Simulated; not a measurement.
# C3H7NOS at 3 levels of theory: results, times and hardware

C3H7NOS (SMILES NC1CC(S)O1) has 13 atoms, and is taken here as neutral and with spin multiplicity 1. A run at the CCSD(T)/def2-SVP level (123 basis functions) finished in 14 s, on 2 threads of an Intel Xeon Platinum 8488C (Sapphire Rapids). Every run below took under a minute.

Neighbour distances include: C–S 1.84 Å, C–O 1.42 to 1.45 Å, C–N 1.42 Å, C–C 1.53 to 1.56 Å. Single points, run with an electronic-structure code. Each run used 2 threads of an Intel Xeon Platinum 8488C (Sapphire Rapids).
- MP2 (def2-TZVPP, 295 functions; 10 frozen orbitals): 8.1 s; energy −645.71537 hartree, correlation energy −1.12697 hartree
- CCSD(T) (def2-SVP, 123 functions; 10 frozen orbitals): 14 s; energy −645.14556 hartree, correlation energy −0.98360 hartree

No cost ratio is given, since the runs differ in settings.

Another geometry was used too. Neighbour distances include: C–S 1.83 Å, C–O 1.41 to 1.46 Å, C–N 1.41 Å, C–C 1.53 to 1.54 Å. Single point, computed with an electronic-structure code. Settings: def2-SVP (123 functions); no search from other starts. r²SCAN-D4 took 1.8 s on 2 threads of an Intel Xeon Platinum 8488C (Sapphire Rapids). Result: energy −646.18886 hartree, HOMO–LUMO gap 5.99 eV.

The CCSD(T)/def2-SVP run was launched with `dft run input.yaml --threads 2 --pin off --max-ram 5220MiB --events-out events.jsonl --progress --plain --runs-dir runs`.

Times are wall-clock times, each measured once on a shared host, where other jobs can slow it. The times of the program are those of a development build of December 2026. Unless noted, its times include a search for a lower state from other starts. The results hold for the settings shown, and need not be converged.
